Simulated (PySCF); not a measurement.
# The cost of calculations on C5H9GeN

C5H9GeN (SMILES [H]N=CC1=C[CH2][GeH2][CH2]1) has 16 atoms, and is taken here as neutral and with spin multiplicity 1. An NMR calculation at the PBE0/pcSseg-1 level (188 basis functions) needed 26 s in PySCF, on 1 thread of an Arm Neoverse V1.

Neighbour distances include: Ge–C 1.97 Å, C–N 1.27 Å, C–C 1.35 to 1.51 Å, Ge–H 1.54 Å. NMR calculations, run with PySCF 2.14.0 (with in-house routines). Settings: pcSseg-1 (188 functions); density fitting. Hardware for each run: 1 thread of an Arm Neoverse V1.
- CAM-B3LYP: 36 s; mean C shielding 80.4 ppm, mean H shielding 26.93 ppm, HOMO–LUMO gap 8.56 eV
- PBE0 (continuum solvent, methanol): 26 s; mean C shielding 82.0 ppm, mean H shielding 26.70 ppm, HOMO–LUMO gap 6.08 eV

No cost ratio is given, since the runs differ in settings.

Each time is the wall time of a single run on a host shared with other jobs, which makes it rough. Results belong to these settings; their convergence is not shown here.
